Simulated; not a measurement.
# Si12N15Cl at 3 levels of theory: results, times and hardware

The system is a supercell of composition Si12N15Cl. A run at the HSE06 level (28 atoms, 1×1×1 shifted k mesh) finished in 10 s, on 8 threads of an AMD EPYC 7R43 (Zen 3), building on an earlier run.

Cell: 28 atoms, edges of 7.663, 7.663 and 5.852 Å, angles of 90°, 90° and 120°, 10.63 Å³ per atom. Single points with forces, run with an electronic-structure code. Settings: a 1×1×1 shifted k mesh; no spin polarisation. Hardware for each run: 8 threads of an AMD EPYC 7R43 (Zen 3).

| Method | Basis | Gap (eV) | Largest force (eV/Å) | Wall time | Notes |
| --- | --- | --- | --- | --- | --- |
| PBE | PAW (an earlier set), 550 eV | 2.45 | 0.033 | 2.1 s |  |
| r²SCAN | PAW (an earlier set), 500 eV | 2.82 | 0.325 | 2.5 s |  |
| HSE06 | PAW (an earlier set), 420 eV | 3.54 | 0.367 | 10 s | started from an earlier run; also populations and analysis of states |

No ratio to PBE is drawn for r²SCAN or HSE06, since the runs differ in settings.

The HSE06 run was launched with `dft run input.yaml --threads 8 --pin off --max-ram 18841MiB --backend cpu --events-out ev --progress --plain --runs-dir out`.

Each time is the wall time of a single run on a shared host, where other jobs can slow it. The program was a development build of December 2026, and later builds may differ in speed. Gaps lie between the cell's highest filled and lowest empty level on the k mesh. The 1×1×1 mesh is coarse, and a denser one would cost more. Results belong to these settings; their convergence is not shown here.
